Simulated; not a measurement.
# AuSi215: results and run times by method

The system is a supercell of composition AuSi215 with a charge of −2 per cell. A run at the HSE06 level (216 atoms, 1×1×1 shifted k mesh) needed 8.0 min, on one NVIDIA GB200 GPU and 8 threads of an Arm Neoverse V2. Every run below took under ten minutes.

Cell: 216 atoms, edges of 16.298 Å, angles of 90°, 20.04 Å³ per atom. Single point with forces, populations and analysis of states, computed with an electronic-structure code. Settings: plane waves to 420 eV with PAW; a 1×1×1 shifted k mesh; spin-polarised; symmetry off. HSE06 took 8.0 min on one NVIDIA GB200 GPU and 8 threads of an Arm Neoverse V2. Result: largest force 0.140 eV/Å.

At one k point in this cell, the results of HSE06 may be off.

Starting cell: 216 atoms, edges of 16.298 Å, angles of 90°, 20.04 Å³ per atom. Its atoms' positions may differ from those above. Relaxation of the atoms, run with an electronic-structure code. Further output: populations. Settings: plane waves to 420 eV with PAW; a 1×1×1 shifted k mesh; spin-polarised; symmetry off. PBEsol took 20 s on one NVIDIA GB200 GPU and 8 threads of an Arm Neoverse V2. Result: gap 0.13 eV, net moment 1.00 μB.

The HSE06 run was launched with `dft run in.yaml --threads 8 --pin off --max-ram 118750MiB --runs-dir r --events-out ev --progress --plain --backend cuda --devices 0, --max-vram 170GiB`.

Times are wall-clock times, each measured once on a shared host, where other jobs can slow it. Other jobs may have used the GPU too. The times of the program are those of a development build of December 2026. With spin, its times can include a search for a lower state. Gaps lie between the cell's highest filled and lowest empty level on the k mesh. Results belong to these settings; their convergence is not shown here.
